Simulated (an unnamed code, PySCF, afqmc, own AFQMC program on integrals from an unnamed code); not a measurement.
# GeH: results and run times by method

GeH has 2 atoms, and is taken here as neutral and with spin multiplicity 2. A run at the full CI/cc-pVTZ level (57 basis functions) finished in 29 s in the unnamed code, on 1 thread of an Intel Xeon 6975P-C (Granite Rapids).

Neighbour distances: Ge–H 1.60 Å. The geometry need not be a minimum. Single points, run with the unnamed code.

| Method | Basis | Energy (hartree) | Correlation energy (hartree) | Wall time | Hardware | Notes |
| --- | --- | --- | --- | --- | --- | --- |
| PBE | cc-pVTZ (57 functions) | −2077.24713 | – | 0.60 s | 1 thread, Intel Xeon 6975P-C (Granite Rapids) | unrestricted |
| r²SCAN | cc-pVTZ (57 functions) | −2077.55054 | – | 1.6 s | 1 thread, Intel Xeon 6975P-C (Granite Rapids) | unrestricted |
| HF | cc-pVTZ (57 functions) | −2075.93385 | – | 0.42 s | 1 thread, Intel Xeon 6975P-C (Granite Rapids) | unrestricted |
| B3LYP | cc-pVTZ (57 functions) | −2077.61772 | – | 0.81 s | 1 thread, Intel Xeon 6975P-C (Granite Rapids) | unrestricted |
| PBE0 | cc-pVTZ (57 functions) | −2077.30100 | – | 0.72 s | 1 thread, Intel Xeon 6975P-C (Granite Rapids) | unrestricted |
| ωB97M-V | cc-pVTZ (57 functions) | −2077.44916 | – | 2.2 s | 1 thread, Intel Xeon 6975P-C (Granite Rapids) | unrestricted |
| B2PLYP | cc-pVTZ (57 functions) | −2077.15364 | – | 1.1 s | 1 thread, Intel Xeon 6975P-C (Granite Rapids) | 14 frozen orbitals; unrestricted |
| MP2 | cc-pVTZ (57 functions) | −2076.00930 | −0.07545 | 0.54 s | 1 thread, Intel Xeon 6975P-C (Granite Rapids) | 14 frozen orbitals; unrestricted |
| RPA@PBE | cc-pVTZ (57 functions) | −2076.09233 | −0.17844 | 0.99 s | 1 thread, Intel Xeon 6975P-C (Granite Rapids) | 14 frozen orbitals; unrestricted |
| MRCISD+Q(3,3) | cc-pVTZ (57 functions) | −2076.03424 | – | 2.5 s | 1 thread, Arm Neoverse V2 | frozen core; restricted open-shell |
| CCSD(T) | cc-pVTZ (57 functions) | −2076.10693 | −0.17308 | 2.7 s | 1 thread, Intel Xeon 6975P-C (Granite Rapids) | 9 frozen orbitals; unrestricted |
| CCSD(T) | cc-pVQZ (98 functions) | −2076.03983 | −0.10296 | 22 s | 1 thread, AMD EPYC 7R13 (Zen 3) | 14 frozen orbitals; unrestricted; also forces |
| CCSDT(Q) | cc-pVTZ (57 functions) | −2076.03345 | −0.09959 | 7.0 s | 1 thread, Intel Xeon 6975P-C (Granite Rapids) | 14 frozen orbitals; unrestricted |
| CCSDTQ | cc-pVTZ (57 functions) | −2076.03346 | −0.09960 | 19 s | 1 × NVIDIA H100 + 1 thread, AMD EPYC 7R13 (Zen 3) | 14 frozen orbitals; unrestricted |
| full CI | cc-pVTZ (57 functions) | −2076.03331 | – | 29 s | 1 thread, Intel Xeon 6975P-C (Granite Rapids) | 14 frozen orbitals; restricted open-shell |

No ratio to PBE/cc-pVTZ is drawn for the higher levels, because of different hardware or settings or searches for a lower state.

The geometry is the same as above. Single points, computed with afqmc (an in-house AFQMC program). Settings: cc-pVTZ (57 functions); unrestricted; 5 correlated electrons; integrals made beforehand.

| Method | Energy (hartree) | Hardware | Notes |
| --- | --- | --- | --- |
| AFQMC/HF | −2076.03033 | 1 thread, Arm Neoverse V2 | phaseless, with the HF trial state; statistical error 0.81 millihartree |
| AFQMC/HF | −2076.03205 | 1 × NVIDIA H100 + 2 threads, AMD EPYC 7R13 (Zen 3) | phaseless, with the HF trial state; statistical error 0.68 millihartree |

Neighbour distances: Ge–H 1.60 Å. Single points, run with PySCF 2.14.0. Settings: def2-SVP (37 functions); unrestricted. Each run used 1 thread of an Arm Neoverse V2.

| Method | Energy (hartree) | Correlation energy (hartree) | Dipole (D) | Notes |
| --- | --- | --- | --- | --- |
| PBE | −2076.94616 | – | 0.03 |  |
| r²SCAN | −2077.25482 | – | 0.02 |  |
| PBE0 | −2077.00036 | – | 0.01 |  |
| B2PLYP | −2076.88861 | – | – | 9 frozen orbitals |
| CCSD(T) | −2075.83825 | −0.20843 | – | 9 frozen orbitals |

No ratio to PBE is drawn for the higher levels, since the runs differ in settings.

The full CI/cc-pVTZ run was launched with `dft run in.yaml --threads 1 --pin off --events-out ev --progress --plain --max-ram 2393MiB`.

Each time is the wall time of a single run on a host shared with other jobs, which makes it rough. Other jobs may have used the GPU too. The times of the unnamed code are those of a development build of December 2026. Unless noted, its times include a search for a lower state from other starts. The results hold for the settings shown, and need not be converged.
